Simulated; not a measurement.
The cost of calculations on GeSiH6F

GeSiH6F has 9 atoms, and is taken here as neutral and with spin multiplicity 2. A geometry optimisation at the B3LYP-D4/def2-SVP level (94 basis functions) needed 63 s, on 2 threads of an AMD EPYC 7R43 (Zen 3). Every run below took under five minutes.

Neighbour distances at the start: Si–F 1.63 Å, Ge–H 1.55 Å, Si–H 1.45 to 1.49 Å. No bond of normal length joins SiH3F and GeH3, which come within 2.81 Å. Geometry optimisation, run with an electronic-structure code. Settings: def2-SVP (94 functions); unrestricted. B3LYP-D4 took 63 s on 2 threads of an AMD EPYC 7R43 (Zen 3). Result: energy −2469.57251 hartree, dipole 1.73 D.

Neighbour distances at the start: Si–F 1.62 Å, Ge–H 1.56 Å, Si–H 1.50 Å. No bond of normal length joins GeH3 and SiH3F, which come within 2.89 Å. Geometry optimisation, run with an electronic-structure code. Settings: def2-SVP (94 functions); unrestricted. PBE-D4 took 36 s on 4 threads of an Arm Neoverse V1. Result: energy −2468.91290 hartree, dipole 1.57 D.

The B3LYP-D4 run was launched with:
    dft run input.yaml --threads 2 --pin off --max-ram 3072MiB --backend cpu --events-out ev --progress --plain --runs-dir out

Times are wall-clock times, each measured once on a shared host, where other jobs can slow it. The times of the program are those of a development build of December 2026. Unless noted, its times include a search for a lower state from other starts. The results hold for the settings shown, and need not be converged.
